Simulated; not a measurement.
# C5H8FN at 3 levels of theory: results, times and hardware

C5H8FN (SMILES C=C(N)CC(=C)F) has 15 atoms, and is taken here as neutral and with spin multiplicity 1. A run at the CCSD(T)/def2-SVP level (138 basis functions) needed 77 s, on 2 threads of an Intel Xeon at 2.5 GHz (Skylake/Cascade Lake). Every run below took under five minutes.

Neighbour distances include: C–F 1.35 Å, C–N 1.38 Å, C–C 1.33 to 1.51 Å, N–H 1.01 Å. Single points, run with an electronic-structure code. Each run used 2 threads of an Intel Xeon at 2.5 GHz (Skylake/Cascade Lake).

| Method | Basis | Energy (hartree) | Correlation energy (hartree) | Wall time | Notes |
| --- | --- | --- | --- | --- | --- |
| MP2 | def2-TZVPP (329 functions) | −349.25583 | −1.27372 | 35 s | 7 frozen orbitals |
| CCSD(T) | def2-SVP (138 functions) | −348.69640 | −1.11796 | 77 s | 7 frozen orbitals |

No cost ratio is given, since the runs differ in settings.

Another geometry was used too. Neighbour distances include: C–F 1.36 Å, C–N 1.38 Å, C–C 1.32 to 1.51 Å, N–H 1.01 Å. Single point, run with an electronic-structure code. Settings: def2-SVP (138 functions); no search from other starts. r²SCAN-D4 took 7.8 s on 2 threads of an Intel Xeon at 2.5 GHz (Skylake/Cascade Lake). Result: energy −349.44528 hartree, HOMO–LUMO gap 4.47 eV.

The CCSD(T)/def2-SVP run was launched with `dft run input.yaml --threads 2 --pin off --max-ram 5220MiB --events-out events.jsonl --progress --plain --runs-dir runs`.

Times are wall-clock times, each measured once on a shared host, where other jobs can slow it. The times of the program are those of a development build of December 2026. Unless noted, its times include a search for a lower state from other starts. Results belong to these settings; their convergence is not shown here.
